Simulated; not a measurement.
# The cost of calculations on K2CH3O4F

The system is a periodic cell of composition K2CH3O4F. A run at the r²SCAN level (22 atoms, 4×3×3 k mesh) needed 49 s, on 1 thread of an Arm Neoverse V2. Every run below took under a minute.

Cell: 22 atoms, space group P2_1/m, edges of 5.423, 7.157 and 7.454 Å, angles of 90°, 105.1° and 90°, 12.69 Å³ per atom. Single points with forces, stress, populations and field gradients, computed with an electronic-structure code. Settings: a 4×3×3 k mesh; no spin polarisation. Each run used 1 thread of an Arm Neoverse V2.

| Method | Basis | Gap (eV) | Pressure (GPa) | Largest force (eV/Å) | Wall time |
| --- | --- | --- | --- | --- | --- |
| PBE | PAW, 550 eV | 5.04 | 1.6 | 0.017 | 35 s |
| r²SCAN | PAW, 500 eV | 5.59 | −1.2 | 0.592 | 49 s |

No ratio is drawn from the two times, since the runs differ in settings.

The r²SCAN run was launched with `dft run input.yaml --threads 1 --pin off --max-ram 3072MiB --backend cpu --events-out ev --progress --plain --runs-dir out`.

Times are wall-clock times, each measured once on a host shared with other jobs, which makes it rough. The times of the program are those of a development build of December 2026. Gaps are read on the k mesh, which can miss the band edges. The results hold for the settings shown, and need not be converged.
